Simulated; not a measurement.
# What r²SCAN and PBE0 cost for C2H7FGeSi

C2H7FGeSi (SMILES C=C[SiH](F)[GeH3]) has 12 atoms, and is taken here as neutral and with spin multiplicity 3, which need not be its ground state. A run at the PBE0/def2-SVPD level (181 basis functions) needed 22 s, on 2 threads of an Intel Xeon at 2.5 GHz (Skylake/Cascade Lake). Every run below took under a minute.

Neighbour distances include: Ge–Si 2.39 Å, Si–F 1.65 Å, Si–C 1.87 Å, C–C 1.35 Å. Single point, run with an electronic-structure code. Settings: def2-SVPD (181 functions); unrestricted. PBE0 took 22 s on 2 threads of an Intel Xeon at 2.5 GHz (Skylake/Cascade Lake). Result: energy −2545.59442 hartree.

Another geometry was used too. Neighbour distances include: Ge–Si 2.33 Å, Si–F 1.62 Å, Si–C 1.88 Å, C–C 1.32 Å. Single point, run with an electronic-structure code. Settings: def2-SVP (127 functions); unrestricted; no search from other starts. r²SCAN-D4 took 8.1 s on 2 threads of an Intel Xeon at 2.5 GHz (Skylake/Cascade Lake). Result: energy −2546.02488 hartree.

The PBE0/def2-SVPD run was launched with `dft run input.yaml --threads 2 --pin off --max-ram 5220MiB --events-out events.jsonl --progress --plain --runs-dir runs`.

Each time is the wall time of a single run on a host shared with other jobs, which makes it rough. The program was a development build of December 2026, and later builds may differ in speed. Unless noted, its times include a search for a lower state from other starts. Results belong to these settings; their convergence is not shown here.
